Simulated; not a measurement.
# The cost of calculations on CuN2H6Cl2

CuN2H6Cl2 has 11 atoms, and is taken here as neutral and with spin multiplicity 2. A run at the CCSD(T)/def2-SVP level (125 basis functions) finished in 67 s, on 4 threads of an Arm Neoverse V2, building on an earlier run. Every run below took under five minutes.

Neighbour distances: Cu–Cl 2.23 Å, Cu–N 2.08 Å, N–H 1.02 to 1.03 Å. Single points, run with an electronic-structure code. Settings: unrestricted; no search from other starts. Each run used 4 threads of an Arm Neoverse V2.

| Method | Basis | Energy (hartree) | Correlation energy (hartree) | Dipole (D) | Wall time | Notes |
| --- | --- | --- | --- | --- | --- | --- |
| PBE-D4 | def2-TZVP (217 functions) | −2673.48707 | – | – | 4.5 s | started from an earlier run |
| B97M-V | def2-TZVP (217 functions) | −2673.64178 | – | – | 20 s | started from an earlier run |
| r²SCAN-D4 | def2-TZVP (217 functions) | −2674.11170 | – | 10.03 | 12 s | started from an earlier run; also forces |
| HF | 6-31G (83 functions) | −2670.12986 | – | – | 1.1 s |  |
| B3LYP-D4 | 6-31G (83 functions) | −2673.88285 | – | – | 3.4 s |  |
| HSE06-D4 | def2-TZVP (217 functions) | −2673.53944 | – | – | 11 s | started from an earlier run |
| PBE0-D4 | def2-TZVP (217 functions) | −2673.56451 | – | – | 11 s | started from an earlier run |
| B2PLYP | def2-TZVP (217 functions) | −2673.56036 | – | – | 14 s | 21 frozen orbitals; started from an earlier run |
| MP2 | def2-TZVP (217 functions) | −2671.73285 | −1.17735 | – | 7.5 s | 21 frozen orbitals; started from an earlier run |
| RPA@PBE | def2-TZVP (217 functions) | −2672.29900 | −1.89802 | – | 9.5 s | 21 frozen orbitals; started from an earlier run |
| CCSD(T) | def2-SVP (125 functions) | −2670.83465 | −0.95443 | – | 67 s | 21 frozen orbitals; started from an earlier run |

With matching settings and hardware, B3LYP-D4/6-31G took about 3.1 times as long as HF/6-31G. No ratio to HF/6-31G is drawn for the other higher levels, since the runs differ in settings.

The CCSD(T)/def2-SVP run was launched with `dft run in.yaml --threads 4 --pin off --events-out ev --progress --plain --max-ram 4787MiB`.

Times are wall-clock times, each measured once on a shared host, where other jobs can slow it. The program was a development build of December 2026, and later builds may differ in speed. Results belong to these settings; their convergence is not shown here.
